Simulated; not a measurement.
# Ti3Sn: results and run times by method

The system is a crystal of composition Ti3Sn. A relaxation of cell and atoms at the r²SCAN level (8 atoms, 8×8×8 k mesh) took 2.6 min, on 1 thread of a virtual AMD Turin (Zen 5). Every run below took under five minutes.

Starting cell: 8 atoms, space group Pm-3n, edges of 5.258 Å, angles of 90°, 18.17 Å³ per atom. Relaxations of cell and atoms, computed with an electronic-structure code. Further output: fields on a grid. Settings: an 8×8×8 k mesh; no spin polarisation.

| Method | Basis | Relaxed volume (Å³/atom) | Gap (eV) | Wall time | Hardware |
| --- | --- | --- | --- | --- | --- |
| PBE | PAW, 420 eV | 18.05 | none | 59 s | 1 thread, Intel Xeon 6975P-C (Granite Rapids) |
| r²SCAN | PAW, 500 eV | 17.85 | none | 2.6 min | 1 thread, virtual AMD Turin (Zen 5) |

No cost ratio is given, since the runs differ in hardware and settings.

The r²SCAN run was launched with `dft run input.yaml --threads 1 --pin off --max-ram 3072MiB --backend cpu --events-out ev --progress --plain --runs-dir out`.

Each time is the wall time of a single run on a host shared with other jobs, which makes it rough. The times of the program are those of a development build of December 2026. The results hold for the settings shown, and need not be converged.
